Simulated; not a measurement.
# In13Ga3N16 at 2 levels of theory: results, times and hardware

The system is a periodic cell of composition In13Ga3N16. A run at the HSE06 level (96 atoms, 1×1×1 k mesh) took 68 s, on one NVIDIA GB300 GPU and 8 threads of an Arm Neoverse V2. Every run below took under five minutes.

Cell: 96 atoms, space group P1, edges of 10.344, 12.066 and 11.241 Å, angles of 90°, 14.62 Å³ per atom. Single point with forces, populations and analysis of states, computed with an electronic-structure code. Settings: plane waves to 420 eV with PAW; a 1×1×1 k mesh; no spin polarisation. HSE06 took 68 s on one NVIDIA GB300 GPU and 8 threads of an Arm Neoverse V2. Result: gap 1.05 eV, largest force 0.198 eV/Å.

Starting cell: 96 atoms, space group P1, edges of 10.409, 12.019 and 11.227 Å, angles of 90°, 14.63 Å³ per atom. Relaxation of the atoms and part of the cell, run with an electronic-structure code. Further output: populations. Settings: plane waves to 420 eV with PAW; a 1×1×1 shifted k mesh; no spin polarisation. PBEsol took 8.5 s on one NVIDIA GB300 GPU and 8 threads of an Arm Neoverse V2. Result: relaxed volume 14.62 Å³/atom, gap 2.69 eV.

Each time is the wall time of a single run on a host shared with other jobs, which makes it rough. Other jobs may have used the GPU too. The program was a development build of December 2026, and later builds may differ in speed. Gaps are read on the k mesh, which can miss the band edges. The results hold for the settings shown, and need not be converged.
